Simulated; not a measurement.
# The cost of calculations on C2H7AlO2

C2H7AlO2 (SMILES C[O][Al]([CH3])[OH]) has 12 atoms, and is taken here as neutral and with spin multiplicity 1. A run at the CCSD(T)/def2-TZVPP level (264 basis functions) finished in 2.4 min, on 4 threads of an Arm Neoverse V2.

Neighbour distances include: Al–O 1.69 Å, Al–C 1.94 Å, C–O 1.40 Å, O–H 0.96 Å. Single points, computed with an electronic-structure code. Hardware for each run: 4 threads of an Arm Neoverse V2.

| Method | Basis | Energy (hartree) | Correlation energy (hartree) | HOMO–LUMO gap (eV) | Dipole (D) | Wall time | Notes |
| --- | --- | --- | --- | --- | --- | --- | --- |
| LDA | def2-TZVPP (264 functions) | −470.62653 | – | 5.58 | – | 1.1 s |  |
| revPBE-D4 | def2-TZVPP (264 functions) | −473.41102 | – | 5.68 | – | 1.8 s |  |
| B97M-V | def2-TZVPP (264 functions) | −473.41928 | – | 6.16 | – | 8.0 s |  |
| r²SCAN-D4 | def2-TZVPP (264 functions) | −473.37487 | – | 6.47 | 1.14 | 3.8 s | also forces |
| HSE06-D4 | def2-TZVPP (264 functions) | −473.13318 | – | 7.21 | – | 2.5 s |  |
| PBE0-D4 | def2-TZVPP (264 functions) | −473.15154 | – | 7.99 | – | 2.4 s |  |
| r²SCAN0-D4 | def2-TZVPP (264 functions) | −473.34090 | – | 8.52 | – | 4.0 s |  |
| B2PLYP | def2-TZVPP (264 functions) | −473.23743 | – | – | – | 4.2 s | 9 frozen orbitals |
| MP2 | def2-QZVPP (508 functions) | −472.67662 | −0.97794 | – | – | 17 s | 9 frozen orbitals |
| RPA@PBE | def2-TZVPP (264 functions) | −473.09145 | −1.46698 | – | – | 7.0 s | 9 frozen orbitals |
| CCSD(T) | def2-TZVPP (264 functions) | −472.65792 | −0.97814 | – | – | 2.4 min | 9 frozen orbitals |

With matching settings and hardware, B2PLYP/def2-TZVPP took about 4.0 times as long as LDA/def2-TZVPP, RPA@PBE/def2-TZVPP about 6.7 times and CCSD(T)/def2-TZVPP about 140 times. No ratio to LDA/def2-TZVPP is drawn for r²SCAN-D4/def2-TZVPP or MP2/def2-QZVPP, since the runs differ in settings.

The CCSD(T)/def2-TZVPP run was launched with `dft run in.yaml --threads 4 --pin off --events-out ev --progress --plain --max-ram 10444MiB`.

Times are wall-clock times, each measured once on a shared host, where other jobs can slow it. The times of the program are those of a development build of December 2026. Unless noted, its times include a search for a lower state from other starts. Results belong to these settings; their convergence is not shown here.
